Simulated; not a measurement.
# The cost of calculations on C3H7Ge

C3H7Ge has 11 atoms, and is taken here with a charge of +1 and with spin multiplicity 3, which need not be its ground state. A run at the PBE0/def2-TZVPD level (228 basis functions) finished in 14 s, on 2 threads of an Arm Neoverse V1.

Neighbour distances: Ge–C 1.95 to 2.43 Å, C–C 1.53 to 1.54 Å, C–H 1.10 to 1.17 Å. Single point, computed with an electronic-structure code. Settings: def2-TZVPD (228 functions); unrestricted. PBE0 took 14 s on 2 threads of an Arm Neoverse V1. Result: energy −2194.78438 hartree.

Another geometry was used too. Neighbour distances: Ge–C 1.94 to 2.36 Å, C–C 1.52 to 1.53 Å, C–H 1.10 to 1.19 Å. Single point, computed with an electronic-structure code. Settings: def2-SVP (109 functions); unrestricted; no search from other starts. r²SCAN-D4 took 4.8 s on 2 threads of an Arm Neoverse V1. Result: energy −2194.71840 hartree.

The PBE0/def2-TZVPD run was launched with `dft run input.yaml --threads 2 --pin off --max-ram 4350MiB --events-out events.jsonl --progress --plain --runs-dir runs`.

Each time is the wall time of a single run on a host shared with other jobs, which makes it rough. The times of the program are those of a development build of December 2026. Unless noted, its times include a search for a lower state from other starts. Results belong to these settings; their convergence is not shown here.
